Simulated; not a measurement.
# What PBE and CCSD(T) cost for BSiH3OF

BSiH3OF has 7 atoms, and is taken here with a charge of −1 and with spin multiplicity 1. A run at the CCSD(T)/def2-TZVPPD level (216 basis functions) took 1.9 min, on 2 threads of an Arm Neoverse V2. Every run below took under five minutes.

Neighbour distances include: Si–F 1.66 Å, Si–O 1.66 Å, B–Si 2.21 Å, B–O 1.48 Å. Single points, run with an electronic-structure code. Settings: def2-TZVPPD (216 functions). Each run used 2 threads of an Arm Neoverse V2.

| Method | Energy (hartree) | Correlation energy (hartree) | HOMO–LUMO gap (eV) | Wall time | Notes |
| --- | --- | --- | --- | --- | --- |
| PBE-D4 | −491.10112 | – | – | 3.2 s |  |
| r²SCAN-D4 | −491.34082 | – | – | 6.5 s |  |
| B3LYP-D4 | −491.50081 | – | – | 4.5 s |  |
| PBE0-D4 | −491.12917 | – | 5.32 | 4.1 s |  |
| ωB97M-V | −491.38416 | – | – | 14 s |  |
| CCSD(T) | −490.67223 | −0.79282 | – | 1.9 min | 8 frozen orbitals |

On like hardware and at like settings, r²SCAN-D4 took about 2.1 times as long as PBE-D4, ωB97M-V about 4.4 times and CCSD(T) about 35 times.

The CCSD(T) run was launched with `dft run in.yaml --threads 2 --pin off --events-out ev --progress --plain --max-ram 4352MiB`.

Times are wall-clock times, each measured once on a host shared with other jobs, which makes it rough. The program was a development build of December 2026, and later builds may differ in speed. Unless noted, its times include a search for a lower state from other starts. Results belong to these settings; their convergence is not shown here.
